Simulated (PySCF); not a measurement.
# The cost of calculations on C6H8ClF

C6H8ClF (SMILES FC1CC12CC(Cl)C2) has 16 atoms, and is taken here as neutral and with spin multiplicity 1. An NMR calculation at the PBE0/pcSseg-1 level (183 basis functions) took 25 s in PySCF, on 1 thread of an Arm Neoverse V1.

Neighbour distances: C–Cl 1.78 Å, C–F 1.36 Å, C–C 1.49 to 1.54 Å, C–H 1.08 to 1.09 Å. NMR calculations, computed with PySCF 2.14.0 (with in-house routines). Settings: density fitting. Each run used 1 thread of an Arm Neoverse V1.
- KT2 (def2-SVPD, 234 functions; also field gradients): 37 s; mean C shielding 153.5 ppm, mean H shielding 29.06 ppm, HOMO–LUMO gap 6.08 eV
- BHandHLYP (pcSseg-1, 183 functions): 22 s; mean C shielding 145.6 ppm, mean H shielding 29.35 ppm, HOMO–LUMO gap 11.03 eV
- PBE0 (pcSseg-1, 183 functions; also field gradients): 25 s; mean C shielding 144.7 ppm, mean H shielding 29.13 ppm, HOMO–LUMO gap 8.63 eV

No ratio to KT2/def2-SVPD is drawn for BHandHLYP/pcSseg-1 or PBE0/pcSseg-1, since the runs differ in settings.

Each time is the wall time of a single run on a host shared with other jobs, which makes it rough. Results belong to these settings; their convergence is not shown here.
